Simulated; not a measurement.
# Timings for C4H6BF2N: r²SCAN, CCSD(T) and more

C4H6BF2N (SMILES FB(F)C1CC=NC1) has 14 atoms, and is taken here as neutral and with spin multiplicity 1. A run at the CCSD(T)/def2-SVP level (142 basis functions) took 35 s, on 4 threads of an Arm Neoverse V1. Every run below took under a minute.

Neighbour distances include: B–F 1.33 Å, C–N 1.27 to 1.46 Å, C–C 1.52 to 1.57 Å, B–C 1.56 Å. Single points, run with an electronic-structure code. Each run used 4 threads of an Arm Neoverse V1.

| Method | Basis | Energy (hartree) | Correlation energy (hartree) | Wall time | Notes |
| --- | --- | --- | --- | --- | --- |
| MP2 | def2-TZVPP (332 functions) | −434.71257 | −1.44047 | 9.0 s | 8 frozen orbitals |
| CCSD(T) | def2-SVP (142 functions) | −433.99241 | −1.23199 | 35 s | 8 frozen orbitals |

No cost ratio is given, since the runs differ in settings.

Another geometry was used too. Neighbour distances include: B–F 1.32 Å, C–N 1.26 to 1.43 Å, C–C 1.50 to 1.58 Å, B–C 1.57 Å. Single point, run with an electronic-structure code. Settings: def2-SVP (142 functions); no search from other starts. r²SCAN-D4 took 2.0 s on 4 threads of an Arm Neoverse V1. Result: energy −434.88395 hartree.

The CCSD(T)/def2-SVP run was launched with `dft run input.yaml --threads 4 --pin off --max-ram 7830MiB --events-out events.jsonl --progress --plain --runs-dir runs`.

Each time is the wall time of a single run on a host shared with other jobs, which makes it rough. The times of the program are those of a development build of December 2026. Unless noted, its times include a search for a lower state from other starts. Results belong to these settings; their convergence is not shown here.
